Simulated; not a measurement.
# The cost of calculations on C4H5FN2Si

C4H5FN2Si (SMILES Fc1cnc([SiH3])cn1) has 13 atoms, and is taken here as neutral and with spin multiplicity 1. A run at the CCSD(T)/def2-SVP level (141 basis functions) took 15 s, on 2 threads of an Intel Xeon 6975P-C (Granite Rapids). Every run below took under a minute.

Neighbour distances include: Si–C 1.89 Å, C–F 1.33 Å, C–N 1.31 to 1.35 Å, C–C 1.40 Å. Single points, run with an electronic-structure code. Each run used 2 threads of an Intel Xeon 6975P-C (Granite Rapids).
- MP2 (def2-TZVPP, 329 functions; 12 frozen orbitals): 10 s; energy −653.16153 hartree, correlation energy −1.37999 hartree
- CCSD(T) (def2-SVP, 141 functions; 12 frozen orbitals): 15 s; energy −652.45496 hartree, correlation energy −1.19705 hartree

No cost ratio is given, since the runs differ in settings.

Another geometry was used too. Neighbour distances include: Si–C 1.89 Å, C–F 1.34 Å, C–N 1.31 to 1.33 Å, C–C 1.39 Å. Single point, run with an electronic-structure code. Settings: def2-SVP (141 functions); no search from other starts. r²SCAN-D4 took 1.9 s on 2 threads of an Intel Xeon 6975P-C (Granite Rapids). Result: energy −653.67059 hartree, HOMO–LUMO gap 3.70 eV.

The CCSD(T)/def2-SVP run was launched with `dft run input.yaml --threads 2 --pin off --max-ram 5220MiB --events-out events.jsonl --progress --plain --runs-dir runs`.

Times are wall-clock times, each measured once on a host shared with other jobs, which makes it rough. The program was a development build of December 2026, and later builds may differ in speed. Unless noted, its times include a search for a lower state from other starts. The results hold for the settings shown, and need not be converged.
